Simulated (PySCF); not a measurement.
# C5H8N2O: results and run times by method

C5H8N2O (SMILES COc1cncn1C) has 16 atoms, and is taken here as neutral and with spin multiplicity 1. An NMR calculation at the PBE0/6-31G-J level (128 basis functions) finished in 14 s in PySCF, on 1 thread of an Arm Neoverse V1. Every run below took under a minute.

Neighbour distances: C–O 1.36 to 1.41 Å, C–N 1.30 to 1.43 Å, C–C 1.37 Å, C–H 1.07 to 1.09 Å. NMR calculations, run with PySCF 2.14.0 (with in-house routines). Settings: density fitting. Each run used 1 thread of an Arm Neoverse V1.

| Method | Basis | Mean C shielding (ppm) | Mean H shielding (ppm) | HOMO–LUMO gap (eV) | Wall time | Notes |
| --- | --- | --- | --- | --- | --- | --- |
| B97-D | IGLO-II (224 functions) | 91.2 | 27.83 | 4.92 | 25 s | continuum solvent, cyclohexane; also field gradients |
| PBE0 | 6-31G-J (128 functions) | 96.1 | 28.44 | 7.21 | 14 s |  |

No cost ratio is given, since the runs differ in settings.

Times are wall-clock times, each measured once on a host shared with other jobs, which makes it rough. The results hold for the settings shown, and need not be converged.
